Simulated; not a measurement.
# Timings for Na3Sb: PBE and PBE0

Na3Sb has 4 atoms, and is taken here with a charge of +1 and with spin multiplicity 2. A run at the PBE0-D4/def2-TZVP level (146 basis functions) needed 3.6 s, on 4 threads of an Arm Neoverse V2, building on an earlier run. Every run below took under ten seconds.

Neighbour distances: Na–Sb 2.91 Å. Single points, computed with an electronic-structure code. Settings: def2-TZVP (146 functions); unrestricted; no search from other starts; core potential; started from an earlier run. Each run used 4 threads of an Arm Neoverse V2.

| Method | Energy (hartree) | Wall time |
| --- | --- | --- |
| PBE-D4 | −726.68077 | 2.4 s |
| PBE0-D4 | −726.73965 | 3.6 s |

No cost ratio is given, because of a start from an earlier run.

The PBE0-D4 run was launched with `dft run in.yaml --threads 4 --pin off --events-out ev --progress --plain --max-ram 3916MiB`.

Times are wall-clock times, each measured once on a shared host, where other jobs can slow it. The times of the program are those of a development build of December 2026. The results hold for the settings shown, and need not be converged.
